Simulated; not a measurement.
# BSiH3O2: results and run times by method

BSiH3O2 (SMILES O[SiH]1BO1) has 7 atoms, and is taken here as neutral and with spin multiplicity 1. A run at the CCSD(T)/def2-TZVPP level (177 basis functions) needed 36 s, on 2 threads of an Arm Neoverse V1. Every run below took under a minute.

Neighbour distances include: Si–O 1.63 to 1.73 Å, B–Si 1.88 Å, B–O 1.35 Å, Si–H 1.48 Å. Single points, computed with an electronic-structure code. Each one ran with 2 threads of an Arm Neoverse V1.

| Method | Basis | Energy (hartree) | Correlation energy (hartree) | HOMO–LUMO gap (eV) | Dipole (D) | Wall time | Notes |
| --- | --- | --- | --- | --- | --- | --- | --- |
| LDA | def2-TZVPP (177 functions) | −464.22375 | – | 3.63 | – | 1.0 s |  |
| revPBE-D4 | def2-TZVPP (177 functions) | −466.63902 | – | 3.80 | – | 1.8 s |  |
| B97M-V | def2-TZVPP (177 functions) | −466.63597 | – | 4.27 | – | 8.5 s |  |
| r²SCAN-D4 | def2-TZVPP (177 functions) | −466.62996 | – | 4.25 | 1.81 | 3.8 s | also forces |
| HSE06-D4 | def2-TZVPP (177 functions) | −466.41276 | – | 5.17 | – | 2.6 s |  |
| LC-ωPBE | def2-TZVPP (177 functions) | −466.53903 | – | 10.96 | – | 2.1 s |  |
| PBE0-D4 | def2-TZVPP (177 functions) | −466.42790 | – | 5.96 | – | 2.1 s |  |
| B2PLYP | def2-TZVPP (177 functions) | −466.50594 | – | – | – | 4.4 s | 8 frozen orbitals |
| MP2 | def2-QZVPP (331 functions) | −465.99897 | −0.73928 | – | – | 12 s | 8 frozen orbitals |
| RPA@PBE | def2-TZVPP (177 functions) | −466.28795 | −1.09659 | – | – | 3.8 s | 8 frozen orbitals |
| CCSD(T) | def2-TZVPP (177 functions) | −465.97494 | −0.73317 | – | – | 36 s | 8 frozen orbitals |

At the same numerical settings on the same kind of machine, B2PLYP/def2-TZVPP took about 4.4 times as long as LDA/def2-TZVPP, RPA@PBE/def2-TZVPP about 3.8 times and CCSD(T)/def2-TZVPP about 36 times. No ratio to LDA/def2-TZVPP is drawn for r²SCAN-D4/def2-TZVPP or MP2/def2-QZVPP, since the runs differ in settings.

The CCSD(T)/def2-TZVPP run was launched with `dft run in.yaml --threads 2 --pin off --events-out ev --progress --plain --max-ram 4352MiB`.

Each time is the wall time of a single run on a shared host, where other jobs can slow it. The times of the program are those of a development build of December 2026. Unless noted, its times include a search for a lower state from other starts. The results hold for the settings shown, and need not be converged.
